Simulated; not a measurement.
Timings for CH3AlFOSb: LDA, CCSD(T) and more

CH3AlFOSb has 8 atoms, and is taken here as neutral and with spin multiplicity 1. A run at the CCSD(T)/def2-TZVPP level (227 basis functions) needed 2.7 min, on 4 threads of an Arm Neoverse V2. Every run below took under five minutes.

Neighbour distances include: Al–Sb 2.64 Å, Sb–F 2.30 Å, Sb–O 1.95 Å, Al–F 1.79 Å. Single points, computed with an electronic-structure code. Settings: core potential. Hardware for each run: 4 threads of an Arm Neoverse V2.

Method     Basis                       Energy (hartree)  Correlation energy (hartree)  HOMO–LUMO gap (eV)  Dipole (D)  Wall time  Notes
LDA        def2-TZVPP (227 functions)  −694.84920        –                             1.26                –           1.2 s
BLYP-D4    def2-TZVPP (227 functions)  −697.73391        –                             1.31                –           1.9 s
B97M-V     def2-TZVPP (227 functions)  −697.67723        –                             1.70                –           8.5 s
r²SCAN-D4  def2-TZVPP (227 functions)  −697.76112        –                             1.66                1.48        4.9 s      also forces
HSE06-D4   def2-TZVPP (227 functions)  −697.44651        –                             2.34                –           3.0 s
PBE0-D4    def2-TZVPP (227 functions)  −697.46421        –                             3.10                –           2.8 s
ωB97X-V    def2-TZVPP (227 functions)  −697.66076        –                             7.29                –           7.5 s
PBE-QIDH   def2-TZVPP (227 functions)  −697.13821        –                             –                   –           6.5 s      12 frozen orbitals
MP2        def2-QZVPP (413 functions)  −696.60707        −1.37607                      –                   –           19 s       12 frozen orbitals
RPA@PBE    def2-TZVPP (227 functions)  −696.75606        −1.62662                      –                   –           7.0 s      12 frozen orbitals
CCSD(T)    def2-TZVPP (227 functions)  −696.33172        −1.12177                      –                   –           2.7 min    12 frozen orbitals

With matching settings and hardware, PBE-QIDH/def2-TZVPP took about 5.4 times as long as LDA/def2-TZVPP, RPA@PBE/def2-TZVPP about 5.8 times and CCSD(T)/def2-TZVPP about 130 times. No ratio to LDA/def2-TZVPP is drawn for r²SCAN-D4/def2-TZVPP or MP2/def2-QZVPP, since the runs differ in settings.

The CCSD(T)/def2-TZVPP run was launched with:
    dft run in.yaml --threads 4 --pin off --events-out ev --progress --plain --max-ram 10444MiB

Each time is the wall time of a single run on a shared host, where other jobs can slow it. The program was a development build of December 2026, and later builds may differ in speed. Unless noted, its times include a search for a lower state from other starts. Results belong to these settings; their convergence is not shown here.
